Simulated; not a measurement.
# The cost of calculations on C5H4F2O2

C5H4F2O2 (SMILES O=C(O)C=C(F)C=CF) has 13 atoms, and is taken here as neutral and with spin multiplicity 1. A run at the CCSD(T)/def2-SVP level (146 basis functions) finished in 39 s, on 4 threads of an Arm Neoverse V2. Every run below took under a minute.

Neighbour distances include: C–F 1.32 Å, C–O 1.21 to 1.35 Å, C–C 1.34 to 1.47 Å, O–H 0.97 Å. Single points, computed with an electronic-structure code. Each run used 4 threads of an Arm Neoverse V2.
- MP2 (def2-TZVPP, 335 functions; 9 frozen orbitals): 7.8 s; energy −542.20050 hartree, correlation energy −1.72997 hartree
- CCSD(T) (def2-SVP, 146 functions; 9 frozen orbitals): 39 s; energy −541.27127 hartree, correlation energy −1.45017 hartree

No ratio is drawn from the two times, since the runs differ in settings.

Another geometry was used too. Neighbour distances include: C–F 1.33 to 1.34 Å, C–O 1.20 to 1.35 Å, C–C 1.33 to 1.47 Å, O–H 0.97 Å. Single point, run with an electronic-structure code. Settings: def2-SVP (146 functions); no search from other starts. r²SCAN-D4 took 1.5 s on 4 threads of an Arm Neoverse V2. Result: energy −542.36953 hartree.

The CCSD(T)/def2-SVP run was launched with `dft run input.yaml --threads 4 --pin off --max-ram 7830MiB --events-out events.jsonl --progress --plain --runs-dir runs`.

Each time is the wall time of a single run on a shared host, where other jobs can slow it. The program was a development build of December 2026, and later builds may differ in speed. Unless noted, its times include a search for a lower state from other starts. Results belong to these settings; their convergence is not shown here.
